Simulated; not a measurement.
# What HF and r²SCAN cost for GeSiBrCl

GeSiBrCl (SMILES [Si]=[Ge]([Cl])[Br]) has 4 atoms, and is taken here as neutral and with spin multiplicity 3, which need not be its ground state. A run at the r²SCAN-D4/def2-SVP level (100 basis functions) needed 3.6 s, on 1 thread of an Intel Xeon 6975P-C (Granite Rapids). Every run below took under ten seconds.

Neighbour distances: Ge–Br 2.50 Å, Ge–Cl 2.21 Å, Ge–Si 2.60 Å. Single points, run with an electronic-structure code. Settings: unrestricted. Each run used 1 thread of an Intel Xeon 6975P-C (Granite Rapids).

| Method | Basis | Energy (hartree) | Wall time | Notes |
| --- | --- | --- | --- | --- |
| r²SCAN-D4 | def2-SVP (100 functions) | −5399.98591 | 3.6 s | no search from other starts |
| HF | STO-3G (54 functions) | −5336.61154 | 1.7 s |  |

No cost ratio is given, since the runs differ in settings.

The r²SCAN-D4/def2-SVP run was launched with `dft run input.yaml --threads 1 --pin off --max-ram 2610MiB --events-out events.jsonl --progress --plain --runs-dir runs`.

Times are wall-clock times, each measured once on a host shared with other jobs, which makes it rough. The program was a development build of December 2026, and later builds may differ in speed. Unless noted, its times include a search for a lower state from other starts. The results hold for the settings shown, and need not be converged.
